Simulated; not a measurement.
# Timings for C8Cd: PBE, RPA@PBE and more

C8Cd has 9 atoms, and is taken here with a charge of −1 and with spin multiplicity 2. A run at the RPA@PBE/def2-TZVPD level (336 basis functions) needed 30 s, on 4 threads of an Arm Neoverse V2, building on an earlier run. Every run below took under five minutes.

Neighbour distances: Cd–C 2.50 Å, C–C 1.32 to 1.37 Å. Single points, computed with an electronic-structure code. Settings: unrestricted; no search from other starts. Each run used 4 threads of an Arm Neoverse V2.

| Method | Basis | Energy (hartree) | Correlation energy (hartree) | Wall time | Notes |
| --- | --- | --- | --- | --- | --- |
| PBE-D4 | def2-TZVPD (336 functions) | −472.04643 | – | 13 s | core potential; started from an earlier run; also forces |
| revPBE-D4 | def2-TZVPD (336 functions) | −472.42878 | – | 11 s | core potential; started from an earlier run |
| B97M-V | def2-TZVPD (336 functions) | −472.40598 | – | 40 s | core potential; started from an earlier run |
| r²SCAN-D4 | def2-TZVPD (336 functions) | −472.27879 | – | 24 s | core potential; started from an earlier run |
| HF | STO-3G (67 functions) | −5710.15662 | – | 1.1 s |  |
| B3LYP-D4 | def2-TZVPD (336 functions) | −472.46474 | – | 65 s | core potential; started from an earlier run |
| PBE0-D4 | def2-TZVPD (336 functions) | −472.01058 | – | 27 s | core potential; started from an earlier run |
| MP2 | def2-TZVPD (336 functions) | −471.13810 | −1.60019 | 43 s | 8 frozen orbitals; core potential; started from an earlier run |
| RPA@PBE | def2-TZVPD (336 functions) | −471.90502 | −2.51796 | 30 s | 8 frozen orbitals; core potential; started from an earlier run |

No ratio to PBE-D4/def2-TZVPD is drawn for the higher levels, since the runs differ in settings. The highest filled level lies above zero in at least one run, where the extra charge is then held only by the finite basis. ⟨S²⟩ of the unrestricted determinant reaches 2.78, against 0.75 for a pure spin state.

The RPA@PBE/def2-TZVPD run was launched with `dft run in.yaml --threads 4 --pin off --events-out ev --progress --plain --max-ram 4787MiB`.

Each time is the wall time of a single run on a host shared with other jobs, which makes it rough. The program was a development build of December 2026, and later builds may differ in speed. Results belong to these settings; their convergence is not shown here.
